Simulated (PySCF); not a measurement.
# What X3LYP and PBE0 cost for C7H8OS

C7H8OS (SMILES Oc1ccc(C2CC2)s1) has 17 atoms, and is taken here as neutral and with spin multiplicity 1. An NMR calculation at the PBE0/pcSseg-1 level (200 basis functions) took 36 s in PySCF, on 1 thread of an Arm Neoverse V1. Every run below took under five minutes.

Neighbour distances include: C–S 1.74 Å, C–O 1.35 Å, C–C 1.36 to 1.51 Å, O–H 0.96 Å. NMR calculations, run with PySCF 2.14.0 (with in-house routines). Settings: density fitting. Each one ran with 1 thread of an Arm Neoverse V1.

| Method | Basis | Mean C shielding (ppm) | Mean H shielding (ppm) | HOMO–LUMO gap (eV) | Wall time | Notes |
| --- | --- | --- | --- | --- | --- | --- |
| PBE0 | pcSseg-1 (200 functions) | 104.6 | 29.08 | 5.68 | 36 s | also field gradients |
| X3LYP | IGLO-II (259 functions) | 101.8 | 29.70 | 5.24 | 60 s |  |

No cost ratio is given, since the runs differ in settings.

Each time is the wall time of a single run on a host shared with other jobs, which makes it rough. Results belong to these settings; their convergence is not shown here.
